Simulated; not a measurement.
# Timings for C5H5Cl2N: HF and r²SCAN

C5H5Cl2N (SMILES N=CCC#CC(Cl)Cl) has 13 atoms, and is taken here as neutral and with spin multiplicity 1. A run at the r²SCAN-D4/def2-SVP level (145 basis functions) finished in 1.9 s, on 4 threads of an Arm Neoverse V1. Every run below took under ten seconds.

Neighbour distances include: C–Cl 1.79 to 1.80 Å, C–N 1.25 Å, C–C 1.20 to 1.51 Å, N–H 1.02 Å. Single points, computed with an electronic-structure code. Each one ran with 4 threads of an Arm Neoverse V1.

| Method | Basis | Energy (hartree) | Wall time | Notes |
| --- | --- | --- | --- | --- |
| r²SCAN-D4 | def2-SVP (145 functions) | −1167.91175 | 1.9 s | no search from other starts |
| HF | STO-3G (53 functions) | −1152.69896 | 0.22 s |  |

No ratio is drawn from the two times, since the runs differ in settings.

The r²SCAN-D4/def2-SVP run was launched with `dft run input.yaml --threads 4 --pin off --max-ram 7830MiB --events-out events.jsonl --progress --plain --runs-dir runs`.

Times are wall-clock times, each measured once on a shared host, where other jobs can slow it. The times of the program are those of a development build of December 2026. Unless noted, its times include a search for a lower state from other starts. The results hold for the settings shown, and need not be converged.
